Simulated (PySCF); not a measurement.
# C4H8O4Ta at 4 levels of theory: results, times and hardware

C4H8O4Ta has 17 atoms, and is taken here with a charge of +3 and with spin multiplicity 1. A run at the PBE0 level (184 basis functions) needed 46 s in PySCF, on 4 threads of an Intel Xeon 6975P-C (Granite Rapids), building on an earlier run.

Neighbour distances: Ta–O 1.96 Å, C–O 1.26 Å, C–H 1.10 to 1.11 Å. Single points with forces, computed with PySCF 2.14.0. Settings: Ta def2-SVP with ECP60, O def2-SVP, C def2-SVP, H def2-SVP (184 functions); density fitting; started from an earlier run. Hardware for each run: 4 threads of an Intel Xeon 6975P-C (Granite Rapids).

| Method | Energy (hartree) | HOMO–LUMO gap (eV) | Wall time |
| --- | --- | --- | --- |
| M06-L | −513.61013 | 1.22 | 16 s |
| TPSS | −513.73907 | 1.09 | 17 s |
| CAM-B3LYP | −513.38012 | 4.56 | 87 s |
| PBE0 | −513.09782 | 2.50 | 46 s |

No ratio to M06-L is drawn for CAM-B3LYP or PBE0, because of a start from an earlier run.

The PBE0 run was launched with `OMP_NUM_THREADS=4 python run.py`.

Times are wall-clock times, each measured once on a host shared with other jobs, which makes it rough. The results hold for the settings shown, and need not be converged.
